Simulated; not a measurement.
# The cost of calculations on FeCo3Ge4

The system is a crystal of composition FeCo3Ge4. A run at the r²SCAN level (8 atoms, 10×10×8 k mesh) needed 19 min, on 4 threads of an Arm Neoverse N1.

Cell: 8 atoms, space group C2/m, edges of 6.285, 6.285 and 4.842 Å, angles of 99.2°, 99.2° and 35.2°, 13.58 Å³ per atom. Single points with forces, stress and populations, computed with an electronic-structure code. Settings: spin-polarised. Each run used 4 threads of an Arm Neoverse N1.
- LDA (plane waves to 420 eV with PAW; 10×10×8 mesh; also bands on a path, DOS, Bader charges and fields on a grid): 9.6 min; no gap, pressure −11.8 GPa, largest force 0.240 eV/Å, net moment 1.62 μB
- PBE (plane waves to 420 eV with PAW; 6×6×4 mesh): 54 s; no gap, pressure 0.0 GPa, largest force 0.023 eV/Å, net moment 1.69 μB
- r²SCAN (plane waves to 500 eV with PAW; 10×10×8 mesh; also bands on a path, DOS, Bader charges and fields on a grid): 19 min; no gap, pressure −3.6 GPa, largest force 0.378 eV/Å, net moment 1.96 μB

No ratio to PBE is drawn for r²SCAN, since the runs differ in settings.

The r²SCAN run was launched with `dft run input.yaml --threads 4 --pin off --max-ram 8192MiB --backend cpu --events-out ev --progress --plain --runs-dir out`.

Each time is the wall time of a single run on a host shared with other jobs, which makes it rough. The times of the program are those of a development build of December 2026. With spin, its times can include a search for a lower state. Some runs may not have reached the lowest state. Results belong to these settings; their convergence is not shown here.
